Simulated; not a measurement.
# The cost of calculations on C50

The system is a slab of composition C50. A run at the r²SCAN level (50 atoms, 2×2×1 k mesh) finished in 37 s, on 8 threads of an Arm Neoverse N1. Every run below took under a minute.

Cell: 50 atoms, edges of 12.300, 12.300 and 18.000 Å, angles of 90°, 90° and 120°. Single points with forces, computed with an electronic-structure code. Settings: a 2×2×1 k mesh; no spin polarisation. Hardware for each run: 8 threads of an Arm Neoverse N1.

| Method | Basis | Gap (eV) | Wall time |
| --- | --- | --- | --- |
| LDA | PAW, 420 eV | 2.04 | 14 s |
| PBE | PAW, 420 eV | 2.05 | 15 s |
| r²SCAN | PAW, 500 eV | 2.18 | 37 s |

No ratio to PBE is drawn for r²SCAN, since the runs differ in settings.

The r²SCAN run was launched with `dft run input.yaml --threads 8 --pin off --max-ram 14336MiB --backend cpu --events-out ev --progress --plain --runs-dir out`.

Times are wall-clock times, each measured once on a shared host, where other jobs can slow it. The times of the program are those of a development build of December 2026. Gaps lie between the cell's highest filled and lowest empty level on the k mesh. The results hold for the settings shown, and need not be converged.
